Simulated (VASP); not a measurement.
# Timings for Sn12O23F: PBE and r²SCAN

The system is a supercell of composition Sn12O23F with a charge of +1 per cell. A run at the r²SCAN level (36 atoms, 3×3×2 k mesh) needed 4.7 min in VASP, on one NVIDIA H100 GPU and 4 MPI ranks on an AMD EPYC 7R13 (Zen 3). Every run below took under ten minutes.

Cell: 36 atoms, edges of 6.701, 6.701 and 9.559 Å, angles of 90°, 11.92 Å³ per atom. Single points with forces and stress, computed with VASP 6.6.1. Settings: a 3×3×2 k mesh; no spin polarisation.
- PBE (plane waves to 520 eV with PAW (F, O, Sn_d)): 9.3 min with 1 MPI rank on an Intel Xeon 6975P-C (Granite Rapids); largest force 0.031 eV/Å
- r²SCAN (plane waves to 580 eV with PAW (F, O, Sn_d); also field gradients): 4.7 min on one NVIDIA H100 GPU and 4 MPI ranks on an AMD EPYC 7R13 (Zen 3); largest force 0.047 eV/Å

No cost ratio is given, since the runs differ in hardware and settings. The time of r²SCAN includes a first step with PBE, which took 2.0 min. A busy host probably lengthened the runs of PBE and r²SCAN.

Each step of the r²SCAN run was launched with `mpirun -np 4 vasp_std > vasp.out`.

Times are wall-clock times, each measured once on a host shared with other jobs, which makes it rough. Other jobs may have used the GPU too. Results belong to these settings; their convergence is not shown here.
